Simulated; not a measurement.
# What HF and r²SCAN cost for C3H11BKN

C3H11BKN has 17 atoms, and is taken here as neutral and with spin multiplicity 1. A run at the r²SCAN-D4/def2-SVP level (149 basis functions) took 3.9 s, on 2 threads of an Intel Xeon Platinum 8488C (Sapphire Rapids).

Neighbour distances include: K–N 2.49 Å, K–C 2.84 Å, K–B 2.59 Å, C–N 1.45 Å. Single points, computed with an electronic-structure code. Each run used 2 threads of an Intel Xeon Platinum 8488C (Sapphire Rapids).
- r²SCAN-D4 (def2-SVP, 149 functions; no search from other starts): 3.9 s; energy −800.11765 hartree
- HF (STO-3G, 49 functions): 0.48 s; energy −789.86999 hartree

No cost ratio is given, since the runs differ in settings.

The r²SCAN-D4/def2-SVP run was launched with `dft run input.yaml --threads 2 --pin off --max-ram 4350MiB --events-out events.jsonl --progress --plain --runs-dir runs`.

Times are wall-clock times, each measured once on a host shared with other jobs, which makes it rough. The times of the program are those of a development build of December 2026. Unless noted, its times include a search for a lower state from other starts. Results belong to these settings; their convergence is not shown here.
